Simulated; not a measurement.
# What HF and r²SCAN cost for CH4NS

CH4NS (SMILES C=[S+]N) has 7 atoms, and is taken here with a charge of +1 and with spin multiplicity 1. A run at the r²SCAN-D4/def2-SVP level (66 basis functions) needed 2.0 s, on 1 thread of an Intel Xeon at 2.5 GHz (Skylake/Cascade Lake). Every run below took under ten seconds.

Neighbour distances: N–S 1.62 Å, C–S 1.61 Å, N–H 1.01 Å, C–H 1.08 Å. Single points, computed with an electronic-structure code. Hardware for each run: 1 thread of an Intel Xeon at 2.5 GHz (Skylake/Cascade Lake).
- r²SCAN-D4 (def2-SVP, 66 functions; no search from other starts): 2.0 s; energy −492.84662 hartree
- HF (STO-3G, 23 functions): 0.27 s; energy −486.36165 hartree

No ratio is drawn from the two times, since the runs differ in settings.

The r²SCAN-D4/def2-SVP run was launched with `dft run input.yaml --threads 1 --pin off --max-ram 2610MiB --events-out events.jsonl --progress --plain --runs-dir runs`.

Times are wall-clock times, each measured once on a shared host, where other jobs can slow it. The times of the program are those of a development build of December 2026. Unless noted, its times include a search for a lower state from other starts. The results hold for the settings shown, and need not be converged.
